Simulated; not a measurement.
# C2H2F2HfO: results and run times by method

C2H2F2HfO (SMILES C#[C][Hf]([OH])([F])[F]) has 8 atoms, and is taken here as neutral and with spin multiplicity 1. A run at the CCSD(T)/def2-TZVPP level (239 basis functions) needed 4.4 min, on 4 threads of an Arm Neoverse V2. Every run below took under five minutes.

Neighbour distances include: Hf–F 1.90 Å, Hf–O 1.90 Å, Hf–C 2.18 Å, C–C 1.21 Å. Single points, run with an electronic-structure code. Settings: core potential. Each one ran with 4 threads of an Arm Neoverse V2.

| Method | Basis | Energy (hartree) | Correlation energy (hartree) | HOMO–LUMO gap (eV) | Dipole (D) | Wall time | Notes |
| --- | --- | --- | --- | --- | --- | --- | --- |
| LDA | def2-TZVPP (239 functions) | −398.06644 | – | 4.94 | – | 1.2 s |  |
| revPBE-D4 | def2-TZVPP (239 functions) | −400.64904 | – | 5.05 | – | 2.1 s |  |
| B97M-V | def2-TZVPP (239 functions) | −400.61630 | – | 5.43 | – | 8.0 s |  |
| r²SCAN-D4 | def2-TZVPP (239 functions) | −400.56292 | – | 5.45 | 2.36 | 4.8 s | also forces |
| BHLYP-D4 | def2-TZVPP (239 functions) | −400.44819 | – | 9.08 | – | 3.0 s |  |
| HSE06-D4 | def2-TZVPP (239 functions) | −400.30274 | – | 6.31 | – | 3.0 s |  |
| PBE0-D4 | def2-TZVPP (239 functions) | −400.31983 | – | 7.09 | – | 2.8 s |  |
| PBE-QIDH | def2-TZVPP (239 functions) | −400.19148 | – | – | – | 5.5 s | 5 frozen orbitals |
| MP2 | def2-QZVPP (426 functions) | −399.99600 | −1.49187 | – | – | 14 s | 5 frozen orbitals |
| RPA@PBE | def2-TZVPP (239 functions) | −400.43347 | −2.03403 | – | – | 6.0 s | 5 frozen orbitals |
| CCSD(T) | def2-TZVPP (239 functions) | −399.89725 | −1.40958 | – | – | 4.4 min | 5 frozen orbitals |

At the same numerical settings on the same kind of machine, PBE-QIDH/def2-TZVPP took about 4.6 times as long as LDA/def2-TZVPP, RPA@PBE/def2-TZVPP about 5.0 times and CCSD(T)/def2-TZVPP about 220 times. No ratio to LDA/def2-TZVPP is drawn for r²SCAN-D4/def2-TZVPP or MP2/def2-QZVPP, since the runs differ in settings.

The CCSD(T)/def2-TZVPP run was launched with `dft run in.yaml --threads 4 --pin off --events-out ev --progress --plain --max-ram 10444MiB`.

Each time is the wall time of a single run on a shared host, where other jobs can slow it. The program was a development build of December 2026, and later builds may differ in speed. Unless noted, its times include a search for a lower state from other starts. Results belong to these settings; their convergence is not shown here.
